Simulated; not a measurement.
# What HF and r²SCAN cost for C2HNaSi

C2HNaSi (SMILES [C]#C[Si][NaH-]) has 5 atoms, and is taken here with a charge of −1 and with spin multiplicity 2. A run at the r²SCAN-D4/def2-SVPD level (90 basis functions) needed 4.5 s, on 2 threads of an Arm Neoverse V1. Every run below took under ten seconds.

Neighbour distances: Na–Si 2.73 Å, Si–C 1.80 Å, C–C 1.26 Å, Na–H 1.70 Å. Single points, computed with an electronic-structure code. Settings: unrestricted. Hardware for each run: 2 threads of an Arm Neoverse V1.

| Method | Basis | Energy (hartree) | Wall time | Notes |
| --- | --- | --- | --- | --- |
| r²SCAN-D4 | def2-SVPD (90 functions) | −528.13319 | 4.5 s | no search from other starts |
| HF | STO-3G (29 functions) | −520.39674 | 0.50 s |  |

No ratio is drawn from the two times, since the runs differ in settings.

The r²SCAN-D4/def2-SVPD run was launched with `dft run input.yaml --threads 2 --pin off --max-ram 4350MiB --events-out events.jsonl --progress --plain --runs-dir runs`.

Each time is the wall time of a single run on a shared host, where other jobs can slow it. The times of the program are those of a development build of December 2026. Unless noted, its times include a search for a lower state from other starts. Results belong to these settings; their convergence is not shown here.
